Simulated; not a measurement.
# How long does PBE0 take for CH7N3?

CH7N3 (SMILES NC(N)N) has 11 atoms, and is taken here as neutral and with spin multiplicity 3, which need not be its ground state. A run at the PBE0/def2-TZVPD level (211 basis functions) needed 3.1 min, on 1 thread of an Intel Xeon at 2.5 GHz (Skylake/Cascade Lake). Every run below took under five minutes.

Neighbour distances: C–N 1.44 to 1.45 Å, N–H 1.02 Å, C–H 1.11 Å. Single point, run with an electronic-structure code. Settings: def2-TZVPD (211 functions); unrestricted. PBE0 took 3.1 min on 1 thread of an Intel Xeon at 2.5 GHz (Skylake/Cascade Lake). Result: energy −206.20048 hartree.

Another geometry was used too. Neighbour distances: C–N 1.44 to 1.46 Å, N–H 1.01 to 1.02 Å, C–H 1.11 Å. Single point, run with an electronic-structure code. Settings: def2-SVP (91 functions); unrestricted; no search from other starts. r²SCAN-D4 took 9.6 s on 1 thread of an Intel Xeon at 2.5 GHz (Skylake/Cascade Lake). Result: energy −206.05595 hartree.

The PBE0/def2-TZVPD run was launched with `dft run input.yaml --threads 1 --pin off --max-ram 2610MiB --events-out events.jsonl --progress --plain --runs-dir runs`.

Each time is the wall time of a single run on a shared host, where other jobs can slow it. The times of the program are those of a development build of December 2026. Unless noted, its times include a search for a lower state from other starts. Results belong to these settings; their convergence is not shown here.
